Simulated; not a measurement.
# Al2H4Br2: results and run times by method

Al2H4Br2 has 8 atoms, and is taken here with a charge of +1 and with spin multiplicity 2. A run at the PBE0-D4/def2-TZVP level (194 basis functions) took 7.5 s, on 4 threads of an Arm Neoverse V1, building on an earlier run. Every run below took under a minute.

Neighbour distances: Al–Br 2.47 Å, Al–H 1.58 Å. Single points, run with an electronic-structure code. Settings: def2-TZVP (194 functions); unrestricted; no search from other starts; started from an earlier run. Each run used 4 threads of an Arm Neoverse V1.

| Method | Energy (hartree) | Wall time |
| --- | --- | --- |
| PBE-D4 | −5634.32488 | 4.0 s |
| r²SCAN-D4 | −5635.28848 | 11 s |
| PBE0-D4 | −5634.53774 | 7.5 s |

No ratio to PBE-D4 is drawn for r²SCAN-D4 or PBE0-D4, because of a start from an earlier run.

The PBE0-D4 run was launched with `dft run in.yaml --threads 4 --pin off --events-out ev --progress --plain --max-ram 3916MiB`.

Each time is the wall time of a single run on a host shared with other jobs, which makes it rough. The program was a development build of December 2026, and later builds may differ in speed. The results hold for the settings shown, and need not be converged.
